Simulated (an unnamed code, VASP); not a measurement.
# What r²SCAN cost for RuAl2

The system is a crystal of composition RuAl2. A relaxation of cell and atoms at the r²SCAN+rVV10 level (6 atoms, 6×6×4 k mesh) needed 15 min in VASP, with 1 MPI rank on an Intel Xeon.

Starting cell: 6 atoms, space group P6_3/mmc, edges of 4.295, 4.295 and 5.259 Å, angles of 90°, 90° and 120°, 14.00 Å³ per atom. Relaxation of cell and atoms, run with VASP 6.6.1. Settings: plane waves to 550 eV with PAW (Al, Ru_pv); a 6×6×4 k mesh; no spin polarisation. r²SCAN+rVV10 took 15 min with 1 MPI rank on an Intel Xeon. Result: relaxed volume 13.96 Å³/atom, no gap.

The time of r²SCAN+rVV10 includes a first relaxation with PBE, which took 92 s.

Starting cell: 12 atoms, space group P1, edges of 4.272, 8.467 and 5.168 Å, angles of 89.4°, 89.9° and 118.5°, 13.69 Å³ per atom. Relaxation of cell and atoms, computed with the unnamed code. Further output: fields on a grid. Settings: plane waves to 420 eV with PAW; a 6×6×4 k mesh; no spin polarisation; PBEsol. Result: relaxed volume 14.27 Å³/atom, no gap.

Each step of the r²SCAN+rVV10 run was launched with `mpirun -np 1 vasp_std > vasp.out`.

Each time is the wall time of a single run on a shared host, where other jobs can slow it. The results hold for the settings shown, and need not be converged.
